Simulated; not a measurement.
What PBE and B2PLYP cost for C12H2

C12H2 has 14 atoms, and is taken here with a charge of +1 and with spin multiplicity 2. A run at the B2PLYP/def2-TZVPP level needed 3.4 min, on 8 threads of an Intel Xeon at 2.5 GHz (Skylake/Cascade Lake). Every run below took under five minutes.

Neighbour distances: C–C 1.21 to 1.33 Å, C–H 1.07 Å. Single points, run with an electronic-structure code. Settings: def2-TZVPP; unrestricted. Each one ran with 8 threads of an Intel Xeon at 2.5 GHz (Skylake/Cascade Lake).

Method     Energy (hartree)  Wall time  Notes
LDA        −453.80868        42 s
PBE-D4     −457.45362        49 s
r²SCAN-D4  −457.74325        1.9 min
B3LYP-D4   −458.02839        75 s
PBE0-D4    −457.42882        79 s
ωB97M-V    −457.80861        2.2 min
B2PLYP     −457.60475        3.4 min    12 frozen orbitals

No ratio to PBE-D4 is drawn for the higher levels, because of searches for a lower state. ⟨S²⟩ of the unrestricted determinant reaches 1.07, against 0.75 for a pure spin state.

The B2PLYP run was launched with:
    dft run input.yaml --threads 8 --pin off --max-ram 22528MiB --backend cpu --events-out ev --progress --plain --runs-dir out

Each time is the wall time of a single run on a shared host, where other jobs can slow it. The times of the program are those of a development build of December 2026. Unless noted, its times include a search for a lower state from other starts. The results hold for the settings shown, and need not be converged.
